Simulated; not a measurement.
# Timings for Zr3H8O10: PBE, RPA@PBE and more

Zr3H8O10 has 21 atoms, and is taken here as neutral and with spin multiplicity 1. A run at the RPA@PBE/def2-SVP level (273 basis functions) took 31 s, on 4 threads of an Arm Neoverse V1, building on an earlier run. Every run below took under a minute.

Neighbour distances include: Zr–Zr 3.19 to 3.50 Å, Zr–O 1.93 to 2.78 Å, O–O 1.50 to 1.51 Å, Zr–H 1.85 to 1.91 Å. Single points, computed with an electronic-structure code. Settings: no search from other starts; core potential; started from an earlier run. Each run used 4 threads of an Arm Neoverse V1.

| Method | Basis | Energy (hartree) | Correlation energy (hartree) | HOMO–LUMO gap (eV) | Wall time | Notes |
| --- | --- | --- | --- | --- | --- | --- |
| PBE-D4 | def2-SVP (273 functions) | −897.40886 | – | 3.23 | 11 s |  |
| r²SCAN-D4 | def2-TZVP (478 functions) | −898.78510 | – | 3.69 | 38 s |  |
| PBE0-D4 | def2-SVP (273 functions) | −897.28213 | – | 5.64 | 20 s |  |
| MP2 | def2-SVP (273 functions) | −895.38302 | −2.68363 | – | 18 s | 10 frozen orbitals |
| RPA@PBE | def2-SVP (273 functions) | −896.46329 | −3.99944 | – | 31 s | 10 frozen orbitals |

No ratio to PBE-D4/def2-SVP is drawn for the higher levels, because of different settings or a start from an earlier run.

The RPA@PBE/def2-SVP run was launched with `dft run in.yaml --threads 4 --pin off --events-out ev --progress --plain --max-ram 6963MiB`.

Times are wall-clock times, each measured once on a host shared with other jobs, which makes it rough. The times of the program are those of a development build of December 2026. Results belong to these settings; their convergence is not shown here.
